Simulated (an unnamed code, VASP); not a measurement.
# MgPb2C2: results and run times by method

The system is a crystal of composition MgPb2C2. A relaxation of cell and atoms at the r²SCAN level (5 atoms, 5×5×3 k mesh) needed 2.1 min in the unnamed code, on 1 thread of an Arm Neoverse V1.

Starting cell: 5 atoms, space group P-3m1, edges of 3.894, 3.894 and 6.708 Å, angles of 90°, 90° and 120°, 17.62 Å³ per atom. Relaxation of cell and atoms, computed with the unnamed code. Further output: fields on a grid. Settings: plane waves to 500 eV with PAW; a 5×5×3 k mesh; no spin polarisation. r²SCAN took 2.1 min on 1 thread of an Arm Neoverse V1. Result: relaxed volume 18.08 Å³/atom, no gap.

The starting cell is the same as at the start above. Relaxation of cell and atoms, computed with VASP 6.6.1. Settings: plane waves to 600 eV with PAW (C, Mg, Pb_d); a 5×5×3 k mesh; no spin polarisation; RPBE with 1 MPI rank on an AMD EPYC (Zen 5). Result: relaxed volume 19.06 Å³/atom, no gap.

The r²SCAN run was launched with `dft run input.yaml --threads 1 --pin off --max-ram 2560MiB --backend cpu --events-out ev --progress --plain --runs-dir out`.

Times are wall-clock times, each measured once on a host shared with other jobs, which makes it rough. The unnamed code was a development build of December 2026, and later builds may differ in speed. Results belong to these settings; their convergence is not shown here.
